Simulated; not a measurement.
# How long does RPA@PBE take for ReSe2?

ReSe2 has 3 atoms, and is taken here as neutral and with spin multiplicity 4, which need not be its ground state. A run at the RPA@PBE/def2-TZVP level (136 basis functions) took 3.4 s, on 4 threads of an Arm Neoverse V2, building on an earlier run. Every run below took under a minute.

Neighbour distances: Re–Se 2.25 Å. Single points, computed with an electronic-structure code. Settings: def2-TZVP (136 functions); unrestricted; no search from other starts; core potential; started from an earlier run. Each one ran with 4 threads of an Arm Neoverse V2.

| Method | Energy (hartree) | Correlation energy (hartree) | Wall time | Notes |
| --- | --- | --- | --- | --- |
| LDA | −4874.48227 | – | 1.1 s |  |
| PBE-D4 | −4880.77366 | – | 2.1 s |  |
| B97M-V | −4880.54273 | – | 11 s |  |
| r²SCAN-D4 | −4881.46371 | – | 5.5 s |  |
| PBE0-D4 | −4880.85754 | – | 3.6 s |  |
| r²SCANh-D4 | −4881.42827 | – | 6.5 s |  |
| MP2 | −4878.11352 | −0.83035 | 5.5 s | 18 frozen orbitals |
| RPA@PBE | −4878.48090 | −1.29179 | 3.4 s | 18 frozen orbitals |

No ratio to PBE-D4 is drawn for the higher levels, because of a start from an earlier run. ⟨S²⟩ of the unrestricted determinant reaches 4.94, against 3.75 for a pure spin state.

The RPA@PBE run was launched with `dft run in.yaml --threads 4 --pin off --events-out ev --progress --plain --max-ram 3916MiB`.

Times are wall-clock times, each measured once on a host shared with other jobs, which makes it rough. The program was a development build of December 2026, and later builds may differ in speed. The results hold for the settings shown, and need not be converged.
